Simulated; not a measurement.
What PBE and CCSD(T) cost for SiNH4Se

SiNH4Se has 7 atoms, and is taken here with a charge of +1 and with spin multiplicity 1. A run at the CCSD(T)/def2-TZVPP level (177 basis functions) finished in 31 s, on 2 threads of an Intel Xeon Platinum 8488C (Sapphire Rapids). Every run below took under a minute.

Neighbour distances include: Si–Se 2.48 Å, Si–N 1.54 Å, Se–H 1.47 to 1.48 Å, Si–H 1.47 Å. Single points, computed with an electronic-structure code. Settings: def2-TZVPP (177 functions). Hardware for each run: 2 threads of an Intel Xeon Platinum 8488C (Sapphire Rapids).

Method     Energy (hartree)  Correlation energy (hartree)  HOMO–LUMO gap (eV)  Wall time  Notes
PBE-D4     −2747.34954       –                             –                   1.2 s
r²SCAN-D4  −2747.84996       –                             –                   2.2 s
B3LYP-D4   −2747.98398       –                             –                   2.1 s
PBE0-D4    −2747.44713       –                             5.72                2.0 s
ωB97M-V    −2747.73121       –                             –                   4.9 s
CCSD(T)    −2745.92950       −0.65312                      –                   31 s       15 frozen orbitals

On like hardware and at like settings, r²SCAN-D4 took about 1.8 times as long as PBE-D4, ωB97M-V about 3.9 times and CCSD(T) about 24 times.

The CCSD(T) run was launched with:
    dft run in.yaml --threads 2 --pin off --events-out ev --progress --plain --max-ram 4352MiB

Times are wall-clock times, each measured once on a host shared with other jobs, which makes it rough. The times of the program are those of a development build of December 2026. Unless noted, its times include a search for a lower state from other starts. Results belong to these settings; their convergence is not shown here.
